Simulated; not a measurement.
# Timings for C2H8O2Si2: r²SCAN, CCSD(T) and more

C2H8O2Si2 (SMILES C[SiH]1CO[SiH2]O1) has 14 atoms, and is taken here as neutral and with spin multiplicity 1. A run at the CCSD(T)/def2-SVP level (132 basis functions) took 14 s, on 4 threads of an Arm Neoverse V1.

Neighbour distances include: Si–O 1.67 to 1.69 Å, Si–C 1.87 to 1.93 Å, C–O 1.44 Å, Si–H 1.49 Å. Single points, run with an electronic-structure code. Each one ran with 4 threads of an Arm Neoverse V1.

| Method | Basis | Energy (hartree) | Correlation energy (hartree) | Wall time | Notes |
| --- | --- | --- | --- | --- | --- |
| MP2 | def2-TZVPP (320 functions) | −809.29951 | −1.05037 | 6.9 s | 14 frozen orbitals |
| CCSD(T) | def2-SVP (132 functions) | −808.66863 | −0.91660 | 14 s | 14 frozen orbitals |

No cost ratio is given, since the runs differ in settings.

Another geometry was used too. Neighbour distances include: Si–O 1.62 to 1.65 Å, Si–C 1.89 to 1.93 Å, C–O 1.42 Å, Si–H 1.45 to 1.46 Å. Single point, run with an electronic-structure code. Settings: def2-SVP (132 functions); no search from other starts. r²SCAN-D4 took 1.7 s on 4 threads of an Arm Neoverse V1. Result: energy −810.03703 hartree.

The CCSD(T)/def2-SVP run was launched with `dft run input.yaml --threads 4 --pin off --max-ram 7830MiB --events-out events.jsonl --progress --plain --runs-dir runs`.

Times are wall-clock times, each measured once on a host shared with other jobs, which makes it rough. The times of the program are those of a development build of December 2026. Unless noted, its times include a search for a lower state from other starts. Results belong to these settings; their convergence is not shown here.
